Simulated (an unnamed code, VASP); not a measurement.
Timings for RhB3: RPBE and r²SCAN

The system is a periodic cell of composition RhB3.

Starting cell: 8 atoms, edges of 2.516, 3.805 and 6.627 Å, angles of 90°, 90° and 70.7°, 7.49 Å³ per atom. Relaxation of cell and atoms, computed with the unnamed code. Further output: fields on a grid. Settings: plane waves to 500 eV with PAW; a 7×7×3 k mesh; no spin polarisation. Result: relaxed volume 8.99 Å³/atom, no gap.

Another cell: 8 atoms, edges of 2.521, 3.811 and 6.638 Å, angles of 90°, 90° and 70.7°, 7.52 Å³ per atom. Single points with forces and stress, run with VASP 6.6.1. Settings: no spin polarisation.

Method  Basis                   k mesh  Gap (eV)  Pressure (GPa)  Largest force (eV/Å)  Wall time  Hardware                      Notes
RPBE    PAW (B, Rh_pv), 500 eV  7×7×3   none      75.3            4.757                 45 s       1 MPI rank, AMD EPYC (Zen 5)  also fields on a grid
r²SCAN  PAW (B, Rh_pv), 550 eV  11×8×4  none      70.7            4.698                 14 min     1 MPI rank, Intel Xeon        symmetry off

No ratio is drawn from the two times, since the runs differ in hardware and settings. The forces show that the atoms are well away from equilibrium. The time of r²SCAN includes a first step with PBE, which took 3.8 min.

The r²SCAN (unnamed code) run was launched with:
    dft run input.yaml --threads 1 --pin off --max-ram 2560MiB --backend cpu --events-out ev --progress --plain --runs-dir out

Each time is the wall time of a single run on a host shared with other jobs, which makes it rough. Results belong to these settings; their convergence is not shown here.
